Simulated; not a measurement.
# The cost of calculations on C2H4BF

C2H4BF has 8 atoms, and is taken here with a charge of +1 and with spin multiplicity 2. A run at the r²SCAN-D4/def2-SVP level (76 basis functions) took 6.3 s, on 1 thread of an AMD EPYC (Zen 3).

Neighbour distances: C–F 1.25 Å, B–C 1.40 Å, C–H 1.08 to 1.10 Å, B–H 1.15 Å. No bond of normal length joins CH3B and CHF, which come within 8.03 Å. Single points, computed with an electronic-structure code. Settings: unrestricted. Each run used 1 thread of an AMD EPYC (Zen 3).

| Method | Basis | Energy (hartree) | Wall time | Notes |
| --- | --- | --- | --- | --- |
| r²SCAN-D4 | def2-SVP (76 functions) | −202.51103 | 6.3 s | no search from other starts |
| HF | STO-3G (24 functions) | −199.07069 | 1.5 s |  |

No cost ratio is given, since the runs differ in settings. ⟨S²⟩ of the unrestricted determinant reaches 1.76, against 0.75 for a pure spin state.

The r²SCAN-D4/def2-SVP run was launched with `dft run input.yaml --threads 1 --pin off --max-ram 2610MiB --events-out events.jsonl --progress --plain --runs-dir runs`.

Times are wall-clock times, each measured once on a shared host, where other jobs can slow it. The program was a development build of December 2026, and later builds may differ in speed. Unless noted, its times include a search for a lower state from other starts. The results hold for the settings shown, and need not be converged.
